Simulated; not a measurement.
The cost of calculations on Al2SiH4F

Al2SiH4F has 8 atoms, and is taken here with a charge of +1 and with spin multiplicity 1. A run at the CCSD(T)/def2-TZVPP level (213 basis functions) needed 25 s, on 2 threads of an Intel Xeon 6975P-C (Granite Rapids). Every run below took under a minute.

Neighbour distances include: Al–Si 2.30 to 2.37 Å, Al–F 2.02 Å, Si–H 1.59 Å, Al–H 1.57 Å. Single points, computed with an electronic-structure code. Settings: def2-TZVPP (213 functions). Each one ran with 2 threads of an Intel Xeon 6975P-C (Granite Rapids).

Method     Energy (hartree)  Correlation energy (hartree)  HOMO–LUMO gap (eV)  Wall time  Notes
PBE-D4     −875.87221        –                             –                   1.7 s
r²SCAN-D4  −876.25869        –                             –                   3.1 s
B3LYP-D4   −876.45625        –                             –                   2.4 s
PBE0-D4    −875.94074        –                             4.72                2.4 s
ωB97M-V    −876.29312        –                             –                   7.0 s
CCSD(T)    −874.90920        −0.58501                      –                   25 s       16 frozen orbitals

At the same numerical settings on the same kind of machine, r²SCAN-D4 took about 1.8 times as long as PBE-D4, ωB97M-V about 4.2 times and CCSD(T) about 15 times.

The CCSD(T) run was launched with:
    dft run in.yaml --threads 2 --pin off --events-out ev --progress --plain --max-ram 4352MiB

Times are wall-clock times, each measured once on a host shared with other jobs, which makes it rough. The program was a development build of December 2026, and later builds may differ in speed. Unless noted, its times include a search for a lower state from other starts. Results belong to these settings; their convergence is not shown here.
